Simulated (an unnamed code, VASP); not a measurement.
How long does r²SCAN take for Ti14?

The system is a slab of composition Ti14. A relaxation of the atoms at the r²SCAN level (14 atoms, 12×5×1 k mesh) needed 4.3 min in the unnamed code, on 4 threads of an Intel Xeon 6975P-C (Granite Rapids).

Cell: 14 atoms, edges of 2.900, 6.805 and 25.732 Å, angles of 90°. Single point with forces and stress, run with VASP 6.6.1. Settings: plane waves to 520 eV with PAW (Ti_sv); a 12×5×1 k mesh; no spin polarisation; PBEsol. Result: no gap, largest force 0.025 eV/Å.

Another structure of this composition, at the start: 14 atoms, edges of 2.906, 7.119 and 25.907 Å, angles of 90°. Relaxation of the atoms, run with the unnamed code. Further output: fields on a grid. Settings: plane waves to 500 eV with PAW; a 12×5×1 k mesh; no spin polarisation. r²SCAN took 4.3 min on 4 threads of an Intel Xeon 6975P-C (Granite Rapids). Result: no gap.

The r²SCAN run was launched with:
    dft run input.yaml --threads 4 --pin off --max-ram 10240MiB --backend cpu --events-out ev --progress --plain --runs-dir out

Each time is the wall time of a single run on a shared host, where other jobs can slow it. The unnamed code was a development build of December 2026, and later builds may differ in speed. Results belong to these settings; their convergence is not shown here.
